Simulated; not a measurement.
# What PBE and HSE06 cost for Zn36C3NH9O36

The system is a slab of composition Zn36C3NH9O36. A run at the HSE06-D3(BJ) level (85 atoms, 1×1×1 k mesh) took 7.3 min, on 8 threads of an Intel Xeon at 2.5 GHz (Skylake/Cascade Lake). Every run below took under ten minutes.

Cell: 85 atoms, edges of 9.750, 10.414 and 22.067 Å, angles of 90°. Single points, computed with an electronic-structure code. Settings: a 1×1×1 k mesh; no spin polarisation.

| Method | Basis | Gap (eV) | Largest force (eV/Å) | Wall time | Hardware | Notes |
| --- | --- | --- | --- | --- | --- | --- |
| PBE | PAW, 420 eV | 0.72 | 1.571 | 24 s | 8 threads, Intel Xeon at 2.5 GHz (Skylake/Cascade Lake) | also forces |
| revPBE-D3(BJ) | PAW, 420 eV | 0.78 | 1.564 | 30 s | 8 threads, Intel Xeon at 2.5 GHz (Skylake/Cascade Lake) | also forces |
| r²SCAN | PAW, 500 eV | 1.07 | 1.904 | 90 s | 8 threads, Intel Xeon at 2.5 GHz (Skylake/Cascade Lake) | also forces |
| HSE06-D3(BJ) | PAW, 420 eV | 2.22 | – | 7.3 min | 8 threads, Intel Xeon at 2.5 GHz (Skylake/Cascade Lake) |  |
| HSE06-D3(BJ) | PAW, 420 eV | 2.22 | – | 11 s | 1 × NVIDIA H100 + 4 threads, AMD EPYC 7R13 (Zen 3) |  |

No ratio to PBE is drawn for r²SCAN, HSE06-D3(BJ) (CPU) or HSE06-D3(BJ) (GPU), since the runs differ in hardware or settings. The gap is 1.50 eV wider with HSE06-D3(BJ) (CPU) than with PBE. The forces show that the atoms are well away from equilibrium.

The HSE06-D3(BJ) (CPU) run was launched with `dft run input.yaml --threads 8 --pin off --max-ram 15360MiB --backend cpu --events-out ev --progress --plain --runs-dir out`.

Times are wall-clock times, each measured once on a shared host, where other jobs can slow it. Other jobs may have used the GPU too. The times of the program are those of a development build of December 2026. Gaps lie between the cell's highest filled and lowest empty level on the k mesh. Results belong to these settings; their convergence is not shown here.
